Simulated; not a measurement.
# C2H8BSeZn at 2 levels of theory: results, times and hardware

C2H8BSeZn (SMILES CB(C)[SeH+][ZnH]) has 13 atoms, and is taken here with a charge of +1 and with spin multiplicity 3, which need not be its ground state. A run at the PBE0/def2-SVPD level (199 basis functions) needed 1.7 min, on 2 threads of an Intel Xeon at 2.5 GHz (Skylake/Cascade Lake). Every run below took under five minutes.

Neighbour distances include: Zn–Se 2.43 Å, B–Se 2.07 Å, B–C 1.54 Å, Se–H 1.48 Å. Single point, run with an electronic-structure code. Settings: def2-SVPD (199 functions); unrestricted. PBE0 took 1.7 min on 2 threads of an Intel Xeon at 2.5 GHz (Skylake/Cascade Lake). Result: energy −4285.13270 hartree.

Another geometry was used too. Neighbour distances include: Zn–Se 2.48 Å, B–Se 2.01 Å, B–C 1.55 Å, Se–H 1.45 Å. Single point, run with an electronic-structure code. Settings: def2-SVP (145 functions); unrestricted; no search from other starts. r²SCAN-D4 took 14 s on 2 threads of an Intel Xeon at 2.5 GHz (Skylake/Cascade Lake). Result: energy −4285.70155 hartree.

The PBE0/def2-SVPD run was launched with `dft run input.yaml --threads 2 --pin off --max-ram 4350MiB --events-out events.jsonl --progress --plain --runs-dir runs`.

Times are wall-clock times, each measured once on a host shared with other jobs, which makes it rough. The program was a development build of December 2026, and later builds may differ in speed. Unless noted, its times include a search for a lower state from other starts. Results belong to these settings; their convergence is not shown here.
